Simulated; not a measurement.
# How long does r²SCAN take for W27H2S?

The system is a slab of composition W27H2S. A run at the r²SCAN+rVV10 level (30 atoms, 3×3×1 k mesh) finished in 2.6 min, on 8 threads of an AMD EPYC 7R43 (Zen 3). Every run below took under five minutes.

Cell: 30 atoms, edges of 9.480, 8.210 and 20.969 Å, angles of 90°, 90° and 54.7°. Single points with forces, run with an electronic-structure code. Settings: a 3×3×1 k mesh; no spin polarisation. Hardware for each run: 8 threads of an AMD EPYC 7R43 (Zen 3).
- LDA (plane waves to 420 eV with PAW): 43 s; no gap, largest force 1.091 eV/Å
- PBE-D3(BJ) (plane waves to 420 eV with PAW): 34 s; no gap, largest force 0.630 eV/Å
- r²SCAN+rVV10 (plane waves to 500 eV with PAW): 2.6 min; no gap, largest force 0.713 eV/Å

No ratio to PBE-D3(BJ) is drawn for r²SCAN+rVV10, since the runs differ in settings. The forces show that the atoms are well away from equilibrium.

The r²SCAN+rVV10 run was launched with `dft run input.yaml --threads 8 --pin off --max-ram 15360MiB --backend cpu --events-out ev --progress --plain --runs-dir out`.

Times are wall-clock times, each measured once on a shared host, where other jobs can slow it. The times of the program are those of a development build of December 2026. Results belong to these settings; their convergence is not shown here.
